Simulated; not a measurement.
# What PBE and r²SCAN cost for SrNiSi3

The system is a crystal of composition SrNiSi3. A relaxation of cell and atoms at the r²SCAN level (5 atoms, 7×7×7 k mesh) finished in 3.3 min, on 2 threads of an Arm Neoverse V1.

Starting cell: 5 atoms, space group I4mm, edges of 5.712 Å, angles of 137.2°, 137.2° and 62.2°, 17.03 Å³ per atom. Relaxations of cell and atoms, computed with an electronic-structure code.
- PBE (plane waves to 420 eV with PAW; 12×12×12 mesh; no spin polarisation): 98 s on 1 thread of an Intel Xeon 6975P-C (Granite Rapids); relaxed volume 17.30 Å³/atom, no gap
- r²SCAN (plane waves to 500 eV with PAW; 7×7×7 mesh; spin-polarised): 3.3 min on 2 threads of an Arm Neoverse V1; relaxed volume 17.01 Å³/atom, no gap

No cost ratio is given, since the runs differ in hardware and settings.

The r²SCAN run was launched with `dft run input.yaml --threads 2 --pin off --max-ram 5632MiB --backend cpu --events-out ev --progress --plain --runs-dir out`.

Times are wall-clock times, each measured once on a shared host, where other jobs can slow it. The program was a development build of December 2026, and later builds may differ in speed. With spin, its times can include a search for a lower state. Some runs may not have reached the lowest state. Results belong to these settings; their convergence is not shown here.
